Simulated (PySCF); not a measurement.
# Timings for C7H9FO: LC-ωPBE and PBE0

C7H9FO (SMILES CCCc1ccc(F)o1) has 18 atoms, and is taken here as neutral and with spin multiplicity 1. An NMR calculation at the PBE0/pcSseg-1 level (198 basis functions) needed 32 s in PySCF, on 1 thread of an Arm Neoverse V1.

Neighbour distances: C–F 1.33 Å, C–O 1.34 to 1.36 Å, C–C 1.35 to 1.54 Å, C–H 1.07 to 1.09 Å. NMR calculations, run with PySCF 2.14.0 (with in-house routines). Settings: density fitting. Each run used 1 thread of an Arm Neoverse V1.

| Method | Basis | Mean C shielding (ppm) | Mean H shielding (ppm) | HOMO–LUMO gap (eV) | Wall time | Notes |
| --- | --- | --- | --- | --- | --- | --- |
| LC-ωPBE | 6-311G** (216 functions) | 108.7 | 29.63 | 11.59 | 65 s |  |
| PBE0 | pcSseg-1 (198 functions) | 101.8 | 29.18 | 6.73 | 32 s | also field gradients |

No ratio is drawn from the two times, since the runs differ in settings.

Times are wall-clock times, each measured once on a host shared with other jobs, which makes it rough. Results belong to these settings; their convergence is not shown here.
